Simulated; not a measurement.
# InP2 at 4 levels of theory: results, times and hardware

InP2 has 3 atoms, and is taken here with a charge of −1 and with spin multiplicity 1. A run at the PBE0-D4/def2-TZVPD level (142 basis functions) took 2.6 s, on 4 threads of an AMD EPYC 9R45 (Zen 5), building on an earlier run. Every run below took under ten seconds.

Neighbour distances: In–P 2.32 Å. Single points, computed with an electronic-structure code. Settings: def2-TZVPD (142 functions); no search from other starts; core potential; started from an earlier run. Each one ran with 4 threads of an AMD EPYC 9R45 (Zen 5).
- BLYP-D4: 1.9 s; energy −872.82758 hartree
- revPBE-D4: 1.9 s; energy −872.78580 hartree
- r²SCAN-D4: 2.2 s; energy −872.86522 hartree
- PBE0-D4: 2.6 s; energy −872.58330 hartree, HOMO–LUMO gap 1.00 eV

No ratio to BLYP-D4 is drawn for r²SCAN-D4 or PBE0-D4, because of a start from an earlier run. The highest filled level lies above zero in at least one run, where the extra charge is then held only by the finite basis.

The PBE0-D4 run was launched with `dft run in.yaml --threads 4 --pin off --events-out ev --progress --plain --max-ram 3916MiB`.

Each time is the wall time of a single run on a host shared with other jobs, which makes it rough. The times of the program are those of a development build of December 2026. The results hold for the settings shown, and need not be converged.
